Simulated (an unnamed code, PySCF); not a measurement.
Timings for CH10N2OSi2: r²SCAN and more

CH10N2OSi2 (SMILES CN[SiH](O)N[SiH3]) has 16 atoms, and is taken here as neutral and with spin multiplicity 1. An NMR calculation at the PBE0/pcSseg-1 level (166 basis functions) finished in PySCF.

Neighbour distances include: Si–O 1.63 Å, Si–N 1.72 to 1.74 Å, C–N 1.44 Å, Si–H 1.46 to 1.47 Å. Single points, run with the unnamed code. Each run used 4 threads of an Arm Neoverse V1.

Method     Basis                     Energy (hartree)  Wall time  Notes
r²SCAN-D4  def2-SVP (142 functions)  −807.40871        2.3 s      no search from other starts
HF         STO-3G (48 functions)     −795.82848        0.20 s

No ratio is drawn from the two times, since the runs differ in settings.

Another geometry was used too. Neighbour distances include: Si–O 1.62 Å, Si–N 1.72 to 1.73 Å, C–N 1.44 Å, Si–H 1.46 to 1.47 Å. NMR calculation with field gradients, run with PySCF 2.14.0 (with in-house routines). Settings: pcSseg-1 (166 functions); density fitting; PBE0. Result: mean C shielding 157.6 ppm, mean H shielding 28.87 ppm, HOMO–LUMO gap 7.39 eV.

The r²SCAN-D4/def2-SVP run was launched with:
    dft run input.yaml --threads 4 --pin off --max-ram 7830MiB --events-out events.jsonl --progress --plain --runs-dir runs

Each time is the wall time of a single run on a shared host, where other jobs can slow it. The unnamed code was a development build of December 2026, and later builds may differ in speed. Unless noted, its times include a search for a lower state from other starts. The results hold for the settings shown, and need not be converged.
